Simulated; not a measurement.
# How long does r²SCAN take for C4H6BrFO2?

C4H6BrFO2 (SMILES CC(F)(Br)COC=O) has 14 atoms, and is taken here as neutral and with spin multiplicity 1. A run at the r²SCAN-D4/def2-SVP level (160 basis functions) took 3.3 s, on 4 threads of an Arm Neoverse V1. Every run below took under ten seconds.

Neighbour distances include: C–Br 1.98 Å, C–F 1.36 Å, C–O 1.19 to 1.42 Å, C–C 1.51 to 1.53 Å. Single points, run with an electronic-structure code. Each one ran with 4 threads of an Arm Neoverse V1.
- r²SCAN-D4 (def2-SVP, 160 functions; no search from other starts): 3.3 s; energy −2979.65862 hartree
- HF (STO-3G, 59 functions): 0.34 s; energy −2943.49390 hartree

No ratio is drawn from the two times, since the runs differ in settings.

The r²SCAN-D4/def2-SVP run was launched with `dft run input.yaml --threads 4 --pin off --max-ram 7830MiB --events-out events.jsonl --progress --plain --runs-dir runs`.

Times are wall-clock times, each measured once on a host shared with other jobs, which makes it rough. The times of the program are those of a development build of December 2026. Unless noted, its times include a search for a lower state from other starts. The results hold for the settings shown, and need not be converged.
